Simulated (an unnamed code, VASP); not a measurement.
# Timings for GeSi62: PBEsol, HSE06 and more

The system is a supercell of composition GeSi62 with a charge of +1 per cell. A run at the HSE06 level (63 atoms, 1×1×1 k mesh) needed 18 min in VASP, on one NVIDIA H100 GPU and 4 MPI ranks on an AMD EPYC 7R13 (Zen 3).

Cell: 63 atoms, edges of 10.866 Å, angles of 90°, 20.36 Å³ per atom. Single points with forces, stress and populations, run with VASP 6.6.1. Settings: plane waves to 410 eV with PAW (Ge_d, Si); a 1×1×1 k mesh; spin-polarised.
- PBEsol: 10 min with 1 MPI rank on an Intel Xeon Platinum 8488C (Sapphire Rapids); largest force 0.230 eV/Å, net moment 0.00 μB
- HSE06 (PRECFOCK = Fast; also fields on a grid): 18 min on one NVIDIA H100 GPU and 4 MPI ranks on an AMD EPYC 7R13 (Zen 3); largest force 0.329 eV/Å, net moment 1.00 μB

No ratio is drawn from the two times, since the runs differ in hardware and settings. The time of HSE06 includes a first step with PBE, which took 3.9 min. A busy host probably lengthened the run of HSE06.

The cell is the same as above. Single points with forces and populations, computed with the unnamed code. Settings: spin-polarised. Each one ran with one NVIDIA H100 GPU and 2 threads of an AMD EPYC 7R13 (Zen 3).
- PBEsol (plane waves to 420 eV with PAW; 2×2×2 shifted mesh): no gap, largest force 0.260 eV/Å, net moment 0.67 μB
- r²SCAN (plane waves to 500 eV with PAW; 1×1×1 shifted mesh; symmetry off; also analysis of states): gap 0.73 eV, largest force 0.308 eV/Å, net moment 1.00 μB

Each step of the HSE06 run was launched with `mpirun -np 4 vasp_gam > vasp.out`.

Times are wall-clock times, each measured once on a host shared with other jobs, which makes it rough. Other jobs may have used the GPU too. The unnamed code was a development build of December 2026. Gaps lie between the cell's highest filled and lowest empty level on the k mesh. Results belong to these settings; their convergence is not shown here.
